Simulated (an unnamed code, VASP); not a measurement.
# How long does HSE06 take for Sn7O15Cl?

The system is a supercell of composition Sn7O15Cl with a charge of −3 per cell. A run at the HSE06 level (23 atoms, 1×1×1 shifted k mesh) finished in 12 s in the unnamed code, on 8 threads of an Intel Xeon Platinum 8559C (Emerald Rapids), building on an earlier run.

Cell: 23 atoms, edges of 6.827, 6.827 and 6.476 Å, angles of 90°, 13.12 Å³ per atom. Single points with forces, run with the unnamed code. Settings: a 1×1×1 shifted k mesh; no spin polarisation. Hardware for each run: 8 threads of an Intel Xeon Platinum 8559C (Emerald Rapids).

| Method | Basis | Gap (eV) | Largest force (eV/Å) | Wall time | Notes |
| --- | --- | --- | --- | --- | --- |
| LDA | PAW (an earlier set), 420 eV | 2.10 | 0.521 | 1.9 s |  |
| PBE | PAW (an earlier set), 550 eV | 2.19 | 0.023 | 2.4 s |  |
| r²SCAN | PAW (an earlier set), 500 eV | 2.69 | 0.551 | 3.0 s |  |
| HSE06 | PAW (an earlier set), 420 eV | 3.78 | 0.826 | 12 s | started from an earlier run; also populations and analysis of states |

No ratio to PBE is drawn for r²SCAN or HSE06, since the runs differ in settings. The gap is 1.68 eV wider with HSE06 than with LDA.

The cell is the same as above. Single points with forces and stress, computed with VASP 6.6.1. Settings: a 1×1×1 shifted k mesh; no spin polarisation; symmetry off. Each run used 1 MPI rank on an AMD EPYC (Zen 5).

| Method | Basis | Largest force (eV/Å) | Notes |
| --- | --- | --- | --- |
| PBE | PAW (Cl, O, Sn_d), 520 eV | 0.091 |  |
| r²SCAN | PAW (Cl, O, Sn_d), 580 eV | 0.400 | also fields on a grid |
| HSE06 | PAW (Cl, O, Sn_d), 520 eV | 0.706 | PRECFOCK = Fast |

The HSE06 (unnamed code) run was launched with `dft run input.yaml --threads 8 --pin off --max-ram 19783MiB --backend cpu --events-out ev --progress --plain --runs-dir out`.

Each time is the wall time of a single run on a host shared with other jobs, which makes it rough. The times of the unnamed code are those of a development build of December 2026. Gaps lie between the cell's highest filled and lowest empty level on the k mesh. The 1×1×1 mesh is coarse, and a denser one would cost more. The results hold for the settings shown, and need not be converged.
